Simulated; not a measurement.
How long does CCSD(T) take for CH8AlBSi2?

CH8AlBSi2 has 13 atoms, and is taken here as neutral and with spin multiplicity 1. A run at the CCSD(T)/def2-TZVPP level (300 basis functions) took 3.8 min, on 4 threads of an Arm Neoverse V1. Every run below took under five minutes.

Neighbour distances include: Al–Si 2.45 to 2.78 Å, Si–C 1.87 to 1.91 Å, B–Si 1.87 Å, Al–B 2.14 Å. Single points, computed with an electronic-structure code. Each run used 4 threads of an Arm Neoverse V1.

Method     Basis                       Energy (hartree)  Correlation energy (hartree)  HOMO–LUMO gap (eV)  Dipole (D)  Wall time  Notes
PBE-D4     def2-TZVPP (300 functions)  −888.67348        –                             2.96                1.57        4.4 s      also forces
r²SCAN-D4  def2-TZVPP (300 functions)  −889.08250        –                             3.29                1.61        8.0 s      also forces
PBE0-D4    def2-TZVPP (300 functions)  −888.76888        –                             4.60                –           5.5 s
ωB97M-V    def2-TZVPP (300 functions)  −889.08979        –                             8.25                1.62        21 s       also forces
ωB97X-V    def2-TZVPP (300 functions)  −889.05166        –                             8.61                –           14 s
B2PLYP     def2-TZVPP (300 functions)  −888.76528        –                             –                   –           11 s       17 frozen orbitals
MP2        def2-QZVPP (564 functions)  −887.67548        −0.65626                      –                   –           43 s       17 frozen orbitals
CCSD(T)    def2-TZVPP (300 functions)  −887.70473        −0.71279                      –                   –           3.8 min    17 frozen orbitals

At the same numerical settings on the same kind of machine, r²SCAN-D4/def2-TZVPP took about 1.8 times as long as PBE-D4/def2-TZVPP, and ωB97M-V/def2-TZVPP about 4.8 times. No ratio to PBE-D4/def2-TZVPP is drawn for the other higher levels, since the runs differ in settings.

The CCSD(T)/def2-TZVPP run was launched with:
    dft run in.yaml --threads 4 --pin off --events-out ev --progress --plain --max-ram 10444MiB

Times are wall-clock times, each measured once on a shared host, where other jobs can slow it. The times of the program are those of a development build of December 2026. Unless noted, its times include a search for a lower state from other starts. Results belong to these settings; their convergence is not shown here.
